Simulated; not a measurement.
# TiH2Se2F2: results and run times by method

TiH2Se2F2 (SMILES [F][Ti]([F])([SeH])[SeH]) has 7 atoms, and is taken here as neutral and with spin multiplicity 1. A run at the CCSD(T)/def2-SVP level (133 basis functions) took 32 s, on 4 threads of an Arm Neoverse V2. Every run below took under a minute.

Neighbour distances: Ti–Se 2.41 Å, Ti–F 1.74 Å, Se–H 1.47 Å. Single points, computed with an electronic-structure code. Each run used 4 threads of an Arm Neoverse V2.

| Method | Basis | Energy (hartree) | Correlation energy (hartree) | HOMO–LUMO gap (eV) | Dipole (D) | Wall time | Notes |
| --- | --- | --- | --- | --- | --- | --- | --- |
| LDA | def2-TZVPP (250 functions) | −5843.66681 | – | 2.12 | – | 2.1 s |  |
| revPBE-D4 | def2-TZVPP (250 functions) | −5853.25831 | – | 2.25 | – | 3.5 s |  |
| B97M-V | def2-TZVPP (250 functions) | −5852.63355 | – | 2.63 | – | 15 s |  |
| r²SCAN-D4 | def2-TZVPP (250 functions) | −5853.67706 | – | 2.56 | 0.91 | 8.0 s | also forces |
| HSE06-D4 | def2-TZVPP (250 functions) | −5852.82165 | – | 3.49 | – | 7.0 s |  |
| LC-ωPBE | def2-TZVPP (250 functions) | −5852.82571 | – | 8.79 | – | 4.9 s |  |
| PBE0-D4 | def2-TZVPP (250 functions) | −5852.83171 | – | 4.26 | – | 6.5 s |  |
| B2PLYP | def2-TZVPP (250 functions) | −5852.76963 | – | – | – | 12 s | 25 frozen orbitals |
| MP2 | def2-TZVPP (250 functions) | −5849.92601 | −1.49400 | – | – | 7.0 s | 25 frozen orbitals |
| RPA@PBE | def2-TZVPP (250 functions) | −5850.55295 | −2.25835 | – | – | 9.0 s | 25 frozen orbitals |
| CCSD(T) | def2-SVP (133 functions) | −5848.67067 | −1.21976 | – | – | 32 s | 25 frozen orbitals |

With matching settings and hardware, B2PLYP/def2-TZVPP took about 5.6 times as long as LDA/def2-TZVPP, MP2/def2-TZVPP about 3.4 times and RPA@PBE/def2-TZVPP about 4.4 times. No ratio to LDA/def2-TZVPP is drawn for r²SCAN-D4/def2-TZVPP or CCSD(T)/def2-SVP, since the runs differ in settings.

The CCSD(T)/def2-SVP run was launched with `dft run in.yaml --threads 4 --pin off --events-out ev --progress --plain --max-ram 11315MiB`.

Each time is the wall time of a single run on a host shared with other jobs, which makes it rough. The times of the program are those of a development build of December 2026. Unless noted, its times include a search for a lower state from other starts. Results belong to these settings; their convergence is not shown here.
